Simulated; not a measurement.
# Timings for CH7GaO: PBE, CCSD(T) and more

CH7GaO has 10 atoms, and is taken here as neutral and with spin multiplicity 1. A run at the CCSD(T)/def2-TZVPP level (208 basis functions) needed 63 s, on 4 threads of an Arm Neoverse V1.

Neighbour distances include: Ga–O 1.98 Å, Ga–C 2.20 Å, Ga–H 1.56 to 1.84 Å, O–H 0.96 Å. The geometry comes from a search for a transition state. Single points, run with an electronic-structure code. Each one ran with 4 threads of an Arm Neoverse V1.

| Method | Basis | Energy (hartree) | Correlation energy (hartree) | HOMO–LUMO gap (eV) | Wall time | Notes |
| --- | --- | --- | --- | --- | --- | --- |
| LDA | def2-TZVPP (208 functions) | −2038.42450 | – | – | 0.91 s |  |
| PBE-D4 | def2-TZVPP (208 functions) | −2041.97601 | – | – | 1.4 s |  |
| B97M-V | def2-TZVPP (208 functions) | −2042.01619 | – | – | 6.0 s |  |
| r²SCAN-D4 | def2-TZVPP (208 functions) | −2042.33641 | – | – | 2.9 s |  |
| HF | STO-3G (35 functions) | −2016.09568 | – | – | 0.15 s |  |
| B3LYP-D4 | def2-TZVPP (208 functions) | −2042.47537 | – | – | 1.9 s |  |
| PBE0-D4 | def2-TZVPP (208 functions) | −2042.02282 | – | 7.57 | 2.0 s |  |
| ωB97M-V | def2-TZVPP (208 functions) | −2042.23514 | – | – | 6.0 s |  |
| PBE-QIDH | def2-TZVPP (208 functions) | −2041.66760 | – | – | 3.4 s | 11 frozen orbitals |
| MP2 | def2-QZVPP (413 functions) | −2041.07828 | −0.98920 | – | 15 s | 11 frozen orbitals |
| RPA@PBE | def2-TZVPP (208 functions) | −2041.13086 | −1.14418 | – | 3.3 s | 11 frozen orbitals |
| CCSD(T) | def2-TZVPP (208 functions) | −2040.80021 | −0.75748 | – | 63 s | 11 frozen orbitals |

At the same numerical settings on the same kind of machine, PBE-QIDH/def2-TZVPP took about 2.4 times as long as PBE-D4/def2-TZVPP, RPA@PBE/def2-TZVPP about 2.2 times and CCSD(T)/def2-TZVPP about 43 times. No ratio to PBE-D4/def2-TZVPP is drawn for MP2/def2-QZVPP, since the runs differ in settings.

The CCSD(T)/def2-TZVPP run was launched with `dft run in.yaml --threads 4 --pin off --events-out ev --progress --plain --max-ram 9574MiB`.

Times are wall-clock times, each measured once on a host shared with other jobs, which makes it rough. The times of the program are those of a development build of December 2026. Unless noted, its times include a search for a lower state from other starts. The results hold for the settings shown, and need not be converged.
